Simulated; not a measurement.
# What r²SCAN50 and PBE0-DH cost for C2H6BFN

C2H6BFN has 11 atoms, and is taken here with a charge of −1 and with spin multiplicity 1. A run at the PBE0-DH/def2-mTZVPP level (135 basis functions) took 4.9 s, on 4 threads of an Arm Neoverse V2.

Neighbour distances: B–F 1.33 Å, C–N 1.44 to 1.45 Å, B–N 1.38 Å, C–H 1.09 to 1.10 Å. Single point with forces, run with an electronic-structure code. Settings: def2-mTZVP (113 functions); no search from other starts; density fitting. r²SCAN50-D3(BJ) took 0.80 s on 4 threads of an Arm Neoverse V2. Result: energy −259.16078 hartree.

Another geometry was used too. Neighbour distances: B–F 1.23 Å, C–N 1.56 to 1.76 Å, B–N 1.14 Å, C–H 0.75 to 1.22 Å. The geometry need not be a minimum. Single point with forces, run with an electronic-structure code. Settings: def2-mTZVPP (135 functions). PBE0-DH (5 frozen orbitals) took 4.9 s on 4 threads of an Arm Neoverse V2. Result: energy −258.57383 hartree.

The PBE0-DH/def2-mTZVPP run was launched with `dft run in.yaml --threads 4 --pin off --events-out ev --progress --plain --max-ram 10444MiB`.

Each time is the wall time of a single run on a shared host, where other jobs can slow it. The times of the program are those of a development build of December 2026. Unless noted, its times include a search for a lower state from other starts. The results hold for the settings shown, and need not be converged.
